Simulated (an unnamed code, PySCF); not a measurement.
# C7H6ClF: results and run times by method

C7H6ClF (SMILES Cc1cc(Cl)ccc1F) has 15 atoms, and is taken here as neutral and with spin multiplicity 1. A run at the CCSD(T)/def2-SVP level (160 basis functions) finished in 44 s in the unnamed code, on 2 threads of an Intel Xeon 6975P-C (Granite Rapids).

Neighbour distances: C–Cl 1.74 Å, C–F 1.34 Å, C–C 1.39 to 1.50 Å, C–H 1.09 to 1.10 Å. Single points, run with the unnamed code. Hardware for each run: 2 threads of an Intel Xeon 6975P-C (Granite Rapids).
- MP2 (def2-TZVPP, 374 functions; 13 frozen orbitals): 18 s; energy −829.20570 hartree, correlation energy −1.54819 hartree
- CCSD(T) (def2-SVP, 160 functions; 13 frozen orbitals): 44 s; energy −828.41893 hartree, correlation energy −1.33689 hartree

No ratio is drawn from the two times, since the runs differ in settings.

Another geometry was used too. Neighbour distances: C–Cl 1.73 Å, C–F 1.35 Å, C–C 1.38 to 1.50 Å, C–H 1.08 to 1.09 Å. TDDFT calculation with polarisability, computed with PySCF 2.14.0 (with in-house routines). Settings: def2-SVPD (238 functions); density fitting; PBE0 (6 singlets and 2 triplets). Result: lowest singlet excitation 5.15 eV, HOMO–LUMO gap 6.28 eV.

Neighbour distances: C–Cl 1.73 Å, C–F 1.35 Å, C–C 1.38 to 1.50 Å, C–H 1.08 to 1.09 Å. Single point, run with the unnamed code. Settings: def2-SVP (160 functions); no search from other starts. r²SCAN-D4 took 2.4 s on 2 threads of an Intel Xeon 6975P-C (Granite Rapids). Result: energy −829.75810 hartree, HOMO–LUMO gap 4.70 eV.

The CCSD(T)/def2-SVP run was launched with `dft run input.yaml --threads 2 --pin off --max-ram 5220MiB --events-out events.jsonl --progress --plain --runs-dir runs`.

Times are wall-clock times, each measured once on a shared host, where other jobs can slow it. The unnamed code was a development build of December 2026, and later builds may differ in speed. Unless noted, its times include a search for a lower state from other starts. The results hold for the settings shown, and need not be converged.
